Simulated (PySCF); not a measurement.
# The cost of calculations on C6H5F3Se

C6H5F3Se (SMILES FC(F)=C(F)C1=CC[Se]C1) has 15 atoms, and is taken here as neutral and with spin multiplicity 1. An NMR calculation at the PBE0/pcSseg-1 level (219 basis functions) needed 41 s in PySCF, on 1 thread of an Intel Xeon Platinum 8488C (Sapphire Rapids). Every run below took under five minutes.

Neighbour distances: C–Se 1.96 Å, C–F 1.31 to 1.34 Å, C–C 1.34 to 1.50 Å, C–H 1.09 to 1.10 Å. TDDFT calculation with polarisability, computed with PySCF 2.14.0 (with in-house routines). Settings: def2-SVPD (270 functions); density fitting; continuum solvent, cyclohexane. CAM-B3LYP (6 singlets) took 79 s on 1 thread of an Intel Xeon Platinum 8488C (Sapphire Rapids). Result: lowest singlet excitation 4.44 eV, HOMO–LUMO gap 7.61 eV.

The geometry is the same as above. NMR calculation, run with PySCF 2.14.0 (with in-house routines). Settings: pcSseg-1 (219 functions); density fitting; continuum solvent, methanol. PBE0 took 41 s on 1 thread of an Intel Xeon Platinum 8488C (Sapphire Rapids). Result: mean C shielding 76.6 ppm, mean H shielding 26.81 ppm, HOMO–LUMO gap 5.39 eV.

Times are wall-clock times, each measured once on a shared host, where other jobs can slow it. The results hold for the settings shown, and need not be converged.
